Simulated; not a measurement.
# How long does HSE06 take for TaAl47O72?

The system is a supercell of composition TaAl47O72 with a charge of +2 per cell. A run at the HSE06 level (120 atoms, 1×1×1 k mesh) finished in 46 s, on one NVIDIA H100 GPU and 4 threads of an AMD EPYC 7R13 (Zen 3). Every run below took under a minute.

Cell: 120 atoms, edges of 9.548, 9.548 and 13.014 Å, angles of 90°, 90° and 120°, 8.56 Å³ per atom. Single points with forces, populations and analysis of states, computed with an electronic-structure code. Settings: no spin polarisation. Hardware for each run: one NVIDIA H100 GPU and 4 threads of an AMD EPYC 7R13 (Zen 3).
- PBE (plane waves to 420 eV with PAW; 1×1×1 shifted mesh; symmetry off): 12 s; gap 4.03 eV, largest force 0.161 eV/Å
- PBEsol (plane waves to 420 eV with PAW; 1×1×1 mesh): 7.6 s; gap 3.93 eV, largest force 0.037 eV/Å
- r²SCAN (plane waves to 500 eV with PAW; 1×1×1 shifted mesh; symmetry off): 13 s; gap 4.45 eV, largest force 0.097 eV/Å
- HSE06 (plane waves to 420 eV with PAW; 1×1×1 mesh): 46 s; gap 5.62 eV, largest force 0.152 eV/Å

No ratio to PBE is drawn for r²SCAN or HSE06, since the runs differ in settings. The gap is 1.69 eV wider with HSE06 than with PBEsol.

The HSE06 run was launched with `dft run in.yaml --threads 4 --pin off --max-ram 61750MiB --runs-dir r --events-out ev --progress --plain --backend cuda --devices 0, --max-vram 37GiB`.

Times are wall-clock times, each measured once on a host shared with other jobs, which makes it rough. Other jobs may have used the GPU too. The program was a development build of December 2026, and later builds may differ in speed. Gaps lie between the cell's highest filled and lowest empty level on the k mesh. The 1×1×1 mesh is coarse, and a denser one would cost more. The results hold for the settings shown, and need not be converged.
